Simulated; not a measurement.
CH5SSi at 6 levels of theory: results, times and hardware

CH5SSi has 8 atoms, and is taken here with a charge of +1 and with spin multiplicity 1. A run at the CCSD(T)/def2-TZVPP level (185 basis functions) needed 26 s, on 2 threads of an Arm Neoverse V1. Every run below took under a minute.

Neighbour distances include: Si–S 2.04 Å, Si–C 1.82 Å, S–H 1.35 Å, Si–H 1.47 Å. Single points, run with an electronic-structure code. Settings: def2-TZVPP (185 functions). Hardware for each run: 2 threads of an Arm Neoverse V1.

Method     Energy (hartree)  Correlation energy (hartree)  HOMO–LUMO gap (eV)  Wall time  Notes
PBE-D4     −728.20283        –                             –                   1.9 s
r²SCAN-D4  −728.49917        –                             –                   3.6 s
B3LYP-D4   −728.62915        –                             –                   2.3 s
PBE0-D4    −728.27001        –                             6.26                2.4 s
ωB97M-V    −728.50499        –                             –                   8.0 s
CCSD(T)    −727.56637        −0.51863                      –                   26 s       11 frozen orbitals

With matching settings and hardware, r²SCAN-D4 took about 1.9 times as long as PBE-D4, ωB97M-V about 4.3 times and CCSD(T) about 14 times.

The CCSD(T) run was launched with:
    dft run in.yaml --threads 2 --pin off --events-out ev --progress --plain --max-ram 4352MiB

Each time is the wall time of a single run on a host shared with other jobs, which makes it rough. The times of the program are those of a development build of December 2026. Unless noted, its times include a search for a lower state from other starts. Results belong to these settings; their convergence is not shown here.
